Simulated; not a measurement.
# C3H10BClSi at 2 levels of theory: results, times and hardware

C3H10BClSi (SMILES CBC[SiH2]CCl) has 16 atoms, and is taken here as neutral and with spin multiplicity 1. A geometry optimisation at the CAM-B3LYP-D4/STO-3G level (48 basis functions) took 1.8 min, on 1 thread of an Arm Neoverse N1. Every run below took under five minutes.

Neighbour distances at the start include: C–Cl 1.76 Å, Si–C 1.84 to 1.87 Å, B–C 1.57 to 1.58 Å, Si–H 1.38 to 1.55 Å. Geometry optimisations, run with an electronic-structure code.

| Method | Basis | Energy (hartree) | Dipole (D) | Wall time | Hardware | Notes |
| --- | --- | --- | --- | --- | --- | --- |
| revPBE | 6-31G (82 functions) | −894.58412 | 2.76 | 95 s | 1 thread, Arm Neoverse V2 |  |
| CAM-B3LYP-D4 | STO-3G (48 functions) | −884.70315 | 2.49 | 1.8 min | 1 thread, Arm Neoverse N1 | no search from other starts |

No ratio is drawn from the two times, since the runs differ in hardware and settings.

The CAM-B3LYP-D4/STO-3G run was launched with `dft run input.yaml --threads 1 --pin off --max-ram 2048MiB --backend cpu --events-out ev --progress --plain --runs-dir out`.

Each time is the wall time of a single run on a host shared with other jobs, which makes it rough. The times of the program are those of a development build of December 2026. Unless noted, its times include a search for a lower state from other starts. The results hold for the settings shown, and need not be converged.
